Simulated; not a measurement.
# What HF and r²SCAN cost for CH4NSe

CH4NSe (SMILES C[N-][SeH]) has 7 atoms, and is taken here with a charge of −1 and with spin multiplicity 1. A run at the r²SCAN-D4/def2-SVPD level (113 basis functions) took 1.7 s, on 2 threads of an Arm Neoverse V1.

Neighbour distances: N–Se 1.76 Å, C–N 1.44 Å, Se–H 1.63 Å, C–H 1.10 to 1.11 Å. Single points, computed with an electronic-structure code. Hardware for each run: 2 threads of an Arm Neoverse V1.
- r²SCAN-D4 (def2-SVPD, 113 functions; no search from other starts): 1.7 s; energy −2496.35781 hartree
- HF (STO-3G, 32 functions): 0.14 s; energy −2466.76194 hartree

No ratio is drawn from the two times, since the runs differ in settings.

The r²SCAN-D4/def2-SVPD run was launched with `dft run input.yaml --threads 2 --pin off --max-ram 4350MiB --events-out events.jsonl --progress --plain --runs-dir runs`.

Each time is the wall time of a single run on a shared host, where other jobs can slow it. The times of the program are those of a development build of December 2026. Unless noted, its times include a search for a lower state from other starts. Results belong to these settings; their convergence is not shown here.
